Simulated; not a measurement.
# Timings for Si2N2H8: HF and B3LYP

Si2N2H8 (SMILES N[SiH2][SiH2]N) has 12 atoms, and is taken here as neutral and with spin multiplicity 3, which need not be its ground state. A run at the B3LYP/6-31G* level (84 basis functions) needed 17 s, on 1 thread of an Intel Xeon 6975P-C (Granite Rapids). Every run below took under a minute.

Neighbour distances: Si–Si 2.35 Å, Si–N 1.73 Å, Si–H 1.49 to 1.50 Å, N–H 1.01 Å. Single points, run with an electronic-structure code. Settings: unrestricted. Hardware for each run: 1 thread of an Intel Xeon 6975P-C (Granite Rapids).
- HF (3-21G, 60 functions): 8.4 s; energy −687.54095 hartree
- B3LYP (6-31G*, 84 functions): 17 s; energy −693.13840 hartree

No ratio is drawn from the two times, since the runs differ in settings.

The B3LYP/6-31G* run was launched with `dft run input.yaml --threads 1 --pin off --max-ram 2610MiB --events-out events.jsonl --progress --plain --runs-dir runs`.

Times are wall-clock times, each measured once on a host shared with other jobs, which makes it rough. The times of the program are those of a development build of December 2026. Unless noted, its times include a search for a lower state from other starts. Results belong to these settings; their convergence is not shown here.
